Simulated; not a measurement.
# C5H6N2Si at 2 levels of theory: results, times and hardware

C5H6N2Si (SMILES C#Cn1cnc([SiH3])c1) has 14 atoms, and is taken here as neutral and with spin multiplicity 1. A run at the r²SCAN-D4/def2-SVP level (146 basis functions) finished in 7.2 s, on 2 threads of an Intel Xeon at 2.5 GHz (Skylake/Cascade Lake). Every run below took under ten seconds.

Neighbour distances include: Si–C 1.87 Å, C–N 1.29 to 1.37 Å, C–C 1.20 to 1.37 Å, Si–H 1.46 to 1.47 Å. Single points, run with an electronic-structure code. Each run used 2 threads of an Intel Xeon at 2.5 GHz (Skylake/Cascade Lake).
- r²SCAN-D4 (def2-SVP, 146 functions; no search from other starts): 7.2 s; energy −592.52375 hartree, HOMO–LUMO gap 4.94 eV
- HF (STO-3G, 50 functions): 1.1 s; energy −583.48675 hartree

No cost ratio is given, since the runs differ in settings.

The r²SCAN-D4/def2-SVP run was launched with `dft run input.yaml --threads 2 --pin off --max-ram 5220MiB --events-out events.jsonl --progress --plain --runs-dir runs`.

Each time is the wall time of a single run on a shared host, where other jobs can slow it. The times of the program are those of a development build of December 2026. Unless noted, its times include a search for a lower state from other starts. The results hold for the settings shown, and need not be converged.
